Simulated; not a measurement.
GeSiH5F3 at 2 levels of theory: results, times and hardware

GeSiH5F3 has 10 atoms, and is taken here as neutral and with spin multiplicity 1. A geometry optimisation at the B3LYP/def2-SVP level (117 basis functions) needed 10 s, on 4 threads of an AMD EPYC 9R45 (Zen 5). Every run below took under a minute.

Neighbour distances at the start: Ge–Si 2.33 Å, Ge–F 1.73 to 1.74 Å, Si–H 1.48 to 1.49 Å, H–H 0.72 Å. No bond of normal length joins GeSiH3F3 and H2, which come within 2.20 Å. Geometry optimisation, run with an electronic-structure code. Settings: def2-SVP (117 functions). B3LYP took 10 s on 4 threads of an AMD EPYC 9R45 (Zen 5). Result: energy −2668.59019 hartree, dipole 3.98 D.

Neighbour distances at the start: Ge–Si 2.33 Å, Ge–F 1.75 Å, Si–H 1.50 Å, H–H 0.71 Å. No bond of normal length joins GeSiH3F3 and H2, which come within 2.42 Å. Geometry optimisation, computed with an electronic-structure code. Settings: def2-SVP (117 functions). PBE-D4 took 25 s on 2 threads of an Intel Xeon 6975P-C (Granite Rapids). Result: energy −2667.77023 hartree, dipole 3.69 D.

The B3LYP run was launched with:
    dft run input.yaml --threads 4 --pin off --max-ram 5120MiB --backend cpu --events-out ev --progress --plain --runs-dir out

Each time is the wall time of a single run on a host shared with other jobs, which makes it rough. The program was a development build of December 2026, and later builds may differ in speed. Unless noted, its times include a search for a lower state from other starts. The results hold for the settings shown, and need not be converged.
